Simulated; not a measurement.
# SiPNH4F at 2 levels of theory: results, times and hardware

SiPNH4F (SMILES N[P][SiH2]F) has 8 atoms, and is taken here as neutral and with spin multiplicity 2. A run at the r²SCAN-D4/def2-SVP level (84 basis functions) took 1.8 s, on 1 thread of an AMD EPYC 9R45 (Zen 5). Every run below took under ten seconds.

Neighbour distances include: Si–P 2.23 Å, Si–F 1.63 Å, P–N 1.69 Å, Si–H 1.45 to 1.46 Å. Single points, run with an electronic-structure code. Settings: unrestricted. Hardware for each run: 1 thread of an AMD EPYC 9R45 (Zen 5).
- r²SCAN-D4 (def2-SVP, 84 functions; no search from other starts): 1.8 s; energy −787.43241 hartree
- HF (STO-3G, 32 functions): 0.14 s; energy −776.61828 hartree

No cost ratio is given, since the runs differ in settings.

The r²SCAN-D4/def2-SVP run was launched with `dft run input.yaml --threads 1 --pin off --max-ram 2610MiB --events-out events.jsonl --progress --plain --runs-dir runs`.

Times are wall-clock times, each measured once on a host shared with other jobs, which makes it rough. The times of the program are those of a development build of December 2026. Unless noted, its times include a search for a lower state from other starts. The results hold for the settings shown, and need not be converged.
